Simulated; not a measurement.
# Timings for C5H8B2: r²SCAN, CCSD(T) and more

C5H8B2 (SMILES BC1=CC=C(C)B1) has 15 atoms, and is taken here as neutral and with spin multiplicity 1. A run at the CCSD(T)/def2-SVP level (138 basis functions) took 18 s, on 2 threads of an Intel Xeon 6975P-C (Granite Rapids).

Neighbour distances: C–C 1.36 to 1.49 Å, B–C 1.53 to 1.61 Å, C–H 1.10 Å, B–H 1.21 Å. Single points, run with an electronic-structure code. Each one ran with 2 threads of an Intel Xeon 6975P-C (Granite Rapids).

| Method | Basis | Energy (hartree) | Correlation energy (hartree) | Wall time | Notes |
| --- | --- | --- | --- | --- | --- |
| MP2 | def2-TZVPP (329 functions) | −244.37480 | −0.98448 | 14 s | 7 frozen orbitals |
| CCSD(T) | def2-SVP (138 functions) | −244.04383 | −0.91510 | 18 s | 7 frozen orbitals |

No cost ratio is given, since the runs differ in settings.

Another geometry was used too. Neighbour distances: C–C 1.34 to 1.49 Å, B–C 1.53 to 1.59 Å, C–H 1.08 to 1.09 Å, B–H 1.16 to 1.17 Å. Single point, computed with an electronic-structure code. Settings: def2-SVP (138 functions); no search from other starts. r²SCAN-D4 took 1.8 s on 2 threads of an Intel Xeon 6975P-C (Granite Rapids). Result: energy −244.62752 hartree, HOMO–LUMO gap 1.92 eV.

The CCSD(T)/def2-SVP run was launched with `dft run input.yaml --threads 2 --pin off --max-ram 5220MiB --events-out events.jsonl --progress --plain --runs-dir runs`.

Each time is the wall time of a single run on a host shared with other jobs, which makes it rough. The program was a development build of December 2026, and later builds may differ in speed. Unless noted, its times include a search for a lower state from other starts. The results hold for the settings shown, and need not be converged.
